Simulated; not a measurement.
# How long does CCSD take for B2SiH5F?

B2SiH5F (SMILES FBB[SiH3]) has 9 atoms, and is taken here as neutral and with spin multiplicity 3, which need not be its ground state. A run at the CCSD/def2-mTZVP level (94 basis functions) took 2.6 min, on 2 threads of an Arm Neoverse V1. Every run below took under five minutes.

Neighbour distances include: B–Si 2.01 Å, B–F 1.33 Å, B–B 1.66 Å, Si–H 1.49 Å. Single point, computed with an electronic-structure code. Settings: def2-mTZVP (94 functions); unrestricted. CCSD (8 frozen orbitals) took 2.6 min on 2 threads of an Arm Neoverse V1. Result: energy −441.04827 hartree, correlation energy −0.45850 hartree.

Another geometry was used too. Neighbour distances include: B–Si 1.97 Å, B–F 1.33 Å, B–B 1.63 Å, Si–H 1.47 Å. Single point, run with an electronic-structure code. Settings: def2-SVP (85 functions); unrestricted; no search from other starts. r²SCAN-D4 took 2.5 s on 2 threads of an Arm Neoverse V1. Result: energy −441.61088 hartree.

The CCSD/def2-mTZVP run was launched with `dft run in.yaml --threads 2 --pin off --events-out ev --progress --plain --max-ram 4352MiB`.

Times are wall-clock times, each measured once on a host shared with other jobs, which makes it rough. The program was a development build of December 2026, and later builds may differ in speed. Unless noted, its times include a search for a lower state from other starts. Results belong to these settings; their convergence is not shown here.
